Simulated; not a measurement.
SnH2OCl at 6 levels of theory: results, times and hardware

SnH2OCl has 5 atoms, and is taken here with a charge of −1 and with spin multiplicity 1. A run at the CCSD(T)/def2-TZVPPD level (181 basis functions) needed 78 s, on 2 threads of an Arm Neoverse V2. Every run below took under five minutes.

Neighbour distances: Sn–Cl 2.58 Å, O–H 0.97 Å. No bond of normal length joins H2O and SnCl, which come within 2.34 Å. Single points, run with an electronic-structure code. Settings: def2-TZVPPD (181 functions); core potential. Hardware for each run: 2 threads of an Arm Neoverse V2.

Method     Energy (hartree)  Correlation energy (hartree)  HOMO–LUMO gap (eV)  Wall time  Notes
PBE-D4     −750.78853        –                             –                   2.8 s
r²SCAN-D4  −751.06141        –                             –                   4.6 s
B3LYP-D4   −751.15491        –                             –                   3.7 s
PBE0-D4    −750.82674        –                             1.52                4.3 s
ωB97M-V    −750.95588        –                             –                   25 s
CCSD(T)    −749.79267        −0.81619                      –                   78 s       10 frozen orbitals

On like hardware and at like settings, r²SCAN-D4 took about 1.7 times as long as PBE-D4, ωB97M-V about 8.9 times and CCSD(T) about 28 times. The highest filled level lies above zero in at least one run, where the extra charge is then held only by the finite basis.

The CCSD(T) run was launched with:
    dft run in.yaml --threads 2 --pin off --events-out ev --progress --plain --max-ram 4352MiB

Each time is the wall time of a single run on a host shared with other jobs, which makes it rough. The program was a development build of December 2026, and later builds may differ in speed. Unless noted, its times include a search for a lower state from other starts. Results belong to these settings; their convergence is not shown here.
